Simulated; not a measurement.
# Timings for CH6FGaSi: HF and r²SCAN

CH6FGaSi (SMILES [CH3][GaH-]([F])[SiH2+]) has 10 atoms, and is taken here as neutral and with spin multiplicity 1. A run at the r²SCAN-D4/def2-SVP level (108 basis functions) took 1.4 s, on 2 threads of an AMD EPYC 7R43 (Zen 3). Every run below took under ten seconds.

Neighbour distances include: Ga–Si 2.49 Å, Ga–F 1.83 Å, Ga–C 2.02 Å, Ga–H 1.57 Å. Single points, run with an electronic-structure code. Hardware for each run: 2 threads of an AMD EPYC 7R43 (Zen 3).
- r²SCAN-D4 (def2-SVP, 108 functions; no search from other starts): 1.4 s; energy −2355.33564 hartree
- HF (STO-3G, 43 functions): 0.26 s; energy −2325.35160 hartree

No cost ratio is given, since the runs differ in settings.

The r²SCAN-D4/def2-SVP run was launched with `dft run input.yaml --threads 2 --pin off --max-ram 4350MiB --events-out events.jsonl --progress --plain --runs-dir runs`.

Each time is the wall time of a single run on a host shared with other jobs, which makes it rough. The times of the program are those of a development build of December 2026. Unless noted, its times include a search for a lower state from other starts. The results hold for the settings shown, and need not be converged.
